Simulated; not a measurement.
What r²SCAN and CCSD(T) cost for C4H4FNO2

C4H4FNO2 (SMILES OCc1ocnc1F) has 12 atoms, and is taken here as neutral and with spin multiplicity 1. A run at the CCSD(T)/def2-SVP level (132 basis functions) needed 22 s, on 4 threads of an Arm Neoverse V2.

Neighbour distances include: C–F 1.32 Å, C–O 1.35 to 1.41 Å, C–N 1.30 to 1.36 Å, C–C 1.37 to 1.48 Å. Single points, run with an electronic-structure code. Each run used 4 threads of an Arm Neoverse V2.

Method   Basis                       Energy (hartree)  Correlation energy (hartree)  Wall time  Notes
MP2      def2-TZVPP (304 functions)  −459.10016        −1.54369                      6.3 s      8 frozen orbitals
CCSD(T)  def2-SVP (132 functions)    −458.31445        −1.30330                      22 s       8 frozen orbitals

No ratio is drawn from the two times, since the runs differ in settings.

Another geometry was used too. Neighbour distances include: C–F 1.32 Å, C–O 1.33 to 1.41 Å, C–N 1.29 to 1.36 Å, C–C 1.37 to 1.49 Å. Single point, run with an electronic-structure code. Settings: def2-SVP (132 functions); no search from other starts. r²SCAN-D4 took 1.3 s on 4 threads of an Arm Neoverse V2. Result: energy −459.25710 hartree.

The CCSD(T)/def2-SVP run was launched with:
    dft run input.yaml --threads 4 --pin off --max-ram 7830MiB --events-out events.jsonl --progress --plain --runs-dir runs

Each time is the wall time of a single run on a shared host, where other jobs can slow it. The times of the program are those of a development build of December 2026. Unless noted, its times include a search for a lower state from other starts. Results belong to these settings; their convergence is not shown here.
